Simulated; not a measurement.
# The cost of calculations on CH8Al2Si

CH8Al2Si has 12 atoms, and is taken here as neutral and with spin multiplicity 1. A run at the r²SCAN-D4/def2-SVP level (108 basis functions) finished in 1.2 s, on 2 threads of an Intel Xeon 6975P-C (Granite Rapids). Every run below took under ten seconds.

Neighbour distances include: Al–Si 2.48 Å, Al–Al 2.82 Å, Si–C 1.87 Å, Al–C 2.06 Å. Single points, run with an electronic-structure code. Hardware for each run: 2 threads of an Intel Xeon 6975P-C (Granite Rapids).
- r²SCAN-D4 (def2-SVP, 108 functions; no search from other starts): 1.2 s; energy −816.81162 hartree, HOMO–LUMO gap 2.62 eV
- HF (STO-3G, 40 functions): 0.14 s; energy −805.60501 hartree

No ratio is drawn from the two times, since the runs differ in settings.

The r²SCAN-D4/def2-SVP run was launched with `dft run input.yaml --threads 2 --pin off --max-ram 4350MiB --events-out events.jsonl --progress --plain --runs-dir runs`.

Times are wall-clock times, each measured once on a host shared with other jobs, which makes it rough. The program was a development build of December 2026, and later builds may differ in speed. Unless noted, its times include a search for a lower state from other starts. Results belong to these settings; their convergence is not shown here.
